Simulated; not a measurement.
# InH3SeOF: results and run times by method

InH3SeOF (SMILES [OH2+][In]([F])[SeH]) has 7 atoms, and is taken here with a charge of +1 and with spin multiplicity 3, which need not be its ground state. A run at the PBE0/def2-TZVPD level (220 basis functions) took 17 s, on 2 threads of an Arm Neoverse V1. Every run below took under a minute.

Neighbour distances include: In–Se 2.47 Å, In–F 1.93 Å, In–O 2.24 Å, Se–H 1.48 Å. Single point, run with an electronic-structure code. Settings: def2-TZVPD (220 functions); unrestricted; core potential. PBE0 took 17 s on 2 threads of an Arm Neoverse V1. Result: energy −2767.89037 hartree.

Another geometry was used too. Neighbour distances include: In–Se 2.54 Å, In–F 1.98 Å, In–O 2.32 Å, Se–H 1.45 Å. Single point, run with an electronic-structure code. Settings: def2-SVP (101 functions); unrestricted; no search from other starts; core potential. r²SCAN-D4 took 4.5 s on 2 threads of an Arm Neoverse V1. Result: energy −2767.82729 hartree.

The PBE0/def2-TZVPD run was launched with `dft run input.yaml --threads 2 --pin off --max-ram 4350MiB --events-out events.jsonl --progress --plain --runs-dir runs`.

Times are wall-clock times, each measured once on a host shared with other jobs, which makes it rough. The program was a development build of December 2026, and later builds may differ in speed. Unless noted, its times include a search for a lower state from other starts. Results belong to these settings; their convergence is not shown here.
